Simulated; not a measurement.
# The cost of calculations on C4H9FGe

C4H9FGe (SMILES CCC(F)=[CH][GeH3]) has 15 atoms, and is taken here as neutral and with spin multiplicity 1. A run at the r²SCAN-D4/def2-SVP level (147 basis functions) took 2.8 s, on 4 threads of an Arm Neoverse N1. Every run below took under ten seconds.

Neighbour distances include: Ge–C 1.93 Å, C–F 1.36 Å, C–C 1.32 to 1.53 Å, Ge–H 1.49 to 1.50 Å. Single points, run with an electronic-structure code. Hardware for each run: 4 threads of an Arm Neoverse N1.
- r²SCAN-D4 (def2-SVP, 147 functions; no search from other starts): 2.8 s; energy −2334.05688 hartree
- HF (STO-3G, 52 functions): 0.34 s; energy −2304.65160 hartree

No ratio is drawn from the two times, since the runs differ in settings.

The r²SCAN-D4/def2-SVP run was launched with `dft run input.yaml --threads 4 --pin off --max-ram 7830MiB --events-out events.jsonl --progress --plain --runs-dir runs`.

Times are wall-clock times, each measured once on a host shared with other jobs, which makes it rough. The program was a development build of December 2026, and later builds may differ in speed. Unless noted, its times include a search for a lower state from other starts. Results belong to these settings; their convergence is not shown here.
